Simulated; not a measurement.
Timings for Cs2Cl2: PBE, CCSD(T) and more

Cs2Cl2 has 4 atoms, and is taken here as neutral and with spin multiplicity 5, which need not be its ground state. A run at the CCSD(T)/def2-TZVPP level (156 basis functions) finished in 41 s, on 4 threads of an Arm Neoverse V1, building on an earlier run.

No bond of normal length joins Cs, Cs, Cl and Cl, which come within 4.72 Å. Single points, computed with an electronic-structure code. Settings: unrestricted; no search from other starts; core potential; started from an earlier run. Each one ran with 4 threads of an Arm Neoverse V1.

Method      Basis                       Energy (hartree)  Correlation energy (hartree)  Wall time  Notes
PBE-D4      def2-TZVP (132 functions)   −960.22587        –                             7.5 s
revPBE-D4   def2-TZVP (132 functions)   −960.49275        –                             8.0 s
B97M-V      def2-TZVP (132 functions)   −960.36546        –                             45 s
r²SCAN-D4   def2-TZVP (132 functions)   −960.53566        –                             20 s
LC-ωPBE     def2-TZVP (132 functions)   −960.36985        –                             11 s
PBE0-D4     def2-TZVP (132 functions)   −960.28746        –                             11 s
r²SCANh-D4  def2-TZVP (132 functions)   −960.52236        –                             21 s
B2PLYP      def2-TZVP (132 functions)   −960.16225        –                             12 s       10 frozen orbitals
MP2         def2-TZVP (132 functions)   −959.18371        −0.52507                      1.9 s      10 frozen orbitals
RPA@PBE     def2-TZVP (132 functions)   −959.54372        −0.91211                      8.5 s      10 frozen orbitals
CCSD(T)     def2-TZVPP (156 functions)  −959.35534        −0.69661                      41 s       10 frozen orbitals

No ratio to PBE-D4/def2-TZVP is drawn for the higher levels, because of different settings or a start from an earlier run.

The CCSD(T)/def2-TZVPP run was launched with:
    dft run in.yaml --threads 4 --pin off --events-out ev --progress --plain --max-ram 3916MiB

Times are wall-clock times, each measured once on a shared host, where other jobs can slow it. The program was a development build of December 2026, and later builds may differ in speed. Results belong to these settings; their convergence is not shown here.
